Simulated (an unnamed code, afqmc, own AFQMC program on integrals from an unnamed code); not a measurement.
# The cost of calculations on SiN

SiN has 2 atoms, and is taken here as neutral and with spin multiplicity 6, which need not be its ground state. A run at the CCSDT(Q)/cc-pVTZ level (64 basis functions) finished in 40 s in the unnamed code, on 1 thread of an Arm Neoverse V2.

Neighbour distances: Si–N 1.89 Å. Single points, computed with the unnamed code.

| Method | Basis | Energy (hartree) | Correlation energy (hartree) | Wall time | Hardware | Notes |
| --- | --- | --- | --- | --- | --- | --- |
| PBE | cc-pVTZ (64 functions) | −343.76092 | – | 0.72 s | 1 thread, Arm Neoverse V2 | unrestricted |
| r²SCAN | cc-pVTZ (64 functions) | −343.92679 | – | 1.8 s | 1 thread, Arm Neoverse V2 | unrestricted |
| HF | cc-pVTZ (64 functions) | −343.22128 | – | 0.27 s | 1 thread, Arm Neoverse V2 | unrestricted |
| B3LYP | cc-pVTZ (64 functions) | −343.98792 | – | 0.75 s | 1 thread, Arm Neoverse V2 | unrestricted |
| PBE0 | cc-pVTZ (64 functions) | −343.79304 | – | 0.87 s | 1 thread, Arm Neoverse V2 | unrestricted |
| ωB97M-V | cc-pVTZ (64 functions) | −343.93176 | – | 3.0 s | 1 thread, Arm Neoverse V2 | unrestricted |
| B2PLYP | cc-pVTZ (64 functions) | −343.81207 | – | 1.3 s | 1 thread, Arm Neoverse V2 | 6 frozen orbitals; unrestricted |
| RPA@PBE | cc-pVTZ (64 functions) | −343.56021 | −0.35990 | 0.84 s | 1 thread, Arm Neoverse V2 | 6 frozen orbitals; unrestricted |
| FIC-NEVPT4(SD)(7,7) | 6-31G (22 functions) | −343.23158 | – | 0.63 s | 1 thread, Arm Neoverse V2 | frozen core; restricted open-shell |
| CCSD(T) | cc-pVTZ (64 functions) | −343.43034 | −0.20905 | 1.8 s | 1 thread, Arm Neoverse V2 | 6 frozen orbitals; unrestricted |
| CCSD(T) | def2-QZVPPD (139 functions) | −343.45031 | −0.22081 | 7.0 s | 1 × NVIDIA H100 + 1 thread, AMD EPYC 7R13 (Zen 3) | 6 frozen orbitals; unrestricted |
| CCSDT | 6-31G (22 functions) | −343.23893 | −0.08397 | 37 s | 1 thread, Arm Neoverse V2 | no frozen orbitals; unrestricted; also forces |
| CCSDT(Q) | cc-pVTZ (64 functions) | −343.43215 | −0.21085 | 40 s | 1 thread, Arm Neoverse V2 | 6 frozen orbitals; unrestricted |
| CCSDTQ | 6-31G (22 functions) | −343.23471 | −0.07975 | 15 s | 1 thread, Arm Neoverse V2 | 6 frozen orbitals; unrestricted |
| full CI | 6-31G (22 functions) | −343.23464 | – | 3.5 s | 1 thread, Arm Neoverse V2 | 6 frozen orbitals; restricted open-shell |

No ratio to PBE/cc-pVTZ is drawn for the higher levels, because of different hardware or settings or searches for a lower state. CCSDT(Q)/cc-pVTZ lies 1.81 millihartree below CCSD(T)/cc-pVTZ.

The geometry is the same as above. Single point, run with afqmc (an in-house AFQMC program). Settings: aug-cc-pVDZ (50 functions); unrestricted; 9 correlated electrons; integrals made beforehand. AFQMC/HF (phaseless, with the HF trial state; statistical error 0.89 millihartree) result: energy −343.37947 hartree.

The CCSDT(Q)/cc-pVTZ run was launched with `dft run in.yaml --threads 1 --pin off --events-out ev --progress --plain --max-ram 2393MiB`.

Each time is the wall time of a single run on a shared host, where other jobs can slow it. Other jobs may have used the GPU too. The unnamed code was a development build of December 2026, and later builds may differ in speed. Unless noted, its times include a search for a lower state from other starts. The results hold for the settings shown, and need not be converged.
